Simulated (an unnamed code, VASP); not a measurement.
# How long does r²SCAN take for PrMo2Si2C?

The system is a crystal of composition PrMo2Si2C. A run at the r²SCAN level (6 atoms, 8×8×6 k mesh) took 20 s in the unnamed code, on 4 threads of an Arm Neoverse V2.

Starting cell: 6 atoms, space group P4/mmm, edges of 4.214, 4.214 and 5.409 Å, angles of 90°, 16.01 Å³ per atom. Relaxations of cell and atoms, computed with VASP 6.6.1. Further output: populations. Settings: plane waves to 600 eV with PAW (C, Mo_sv, Pr, Si); an 8×8×6 k mesh; spin-polarised.
- LDA: relaxed volume 15.12 Å³/atom, no gap, net moment 0.00 μB
- PBEsol+U (U = 4.38 eV on Mo, 5 eV on Pr): relaxed volume 16.01 Å³/atom, no gap, net moment 1.98 μB

Another cell: 6 atoms, space group P4/mmm, edges of 4.217, 4.217 and 5.401 Å, angles of 90°, 16.00 Å³ per atom. Single point with forces and stress, run with the unnamed code. Settings: plane waves to 500 eV with PAW; an 8×8×6 k mesh; no spin polarisation. r²SCAN took 20 s on 4 threads of an Arm Neoverse V2. Result: no gap, pressure −3.3 GPa, largest force 0.157 eV/Å.

The r²SCAN run was launched with `dft run input.yaml --threads 4 --pin off --max-ram 7168MiB --backend cpu --events-out ev --progress --plain --runs-dir out`.

Each time is the wall time of a single run on a host shared with other jobs, which makes it rough. The unnamed code was a development build of December 2026, and later builds may differ in speed. Some runs may not have reached the lowest state. The results hold for the settings shown, and need not be converged.
